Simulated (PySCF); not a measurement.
Timings for Si3H7SCl: PBE, B3LYP and more

Si3H7SCl (SMILES [SiH3][SiH2]S[SiH2]Cl) has 12 atoms, and is taken here as neutral and with spin multiplicity 1. An NMR calculation at the B3LYP/pcSseg-1 level (155 basis functions) finished in 15 s in PySCF, on 1 thread of an Arm Neoverse V1. Every run below took under a minute.

Neighbour distances: Si–Cl 2.07 Å, Si–S 2.13 to 2.17 Å, Si–Si 2.35 Å, Si–H 1.49 to 1.50 Å. NMR calculations, computed with PySCF 2.14.0 (with in-house routines). Settings: pcSseg-1 (155 functions); density fitting. Each one ran with 1 thread of an Arm Neoverse V1.

Method  Mean H shielding (ppm)  HOMO–LUMO gap (eV)  Wall time
OPBE    26.54                   5.14                21 s
PBE     26.44                   4.99                21 s
B3LYP   26.85                   6.60                15 s
B97-2   26.85                   6.75                16 s
PBE0    26.65                   6.96                16 s

On like hardware and at like settings, PBE0 took about 0.75 times as long as PBE. A ratio under one can come from fewer iterations or a quieter host.

Each time is the wall time of a single run on a host shared with other jobs, which makes it rough. The results hold for the settings shown, and need not be converged.
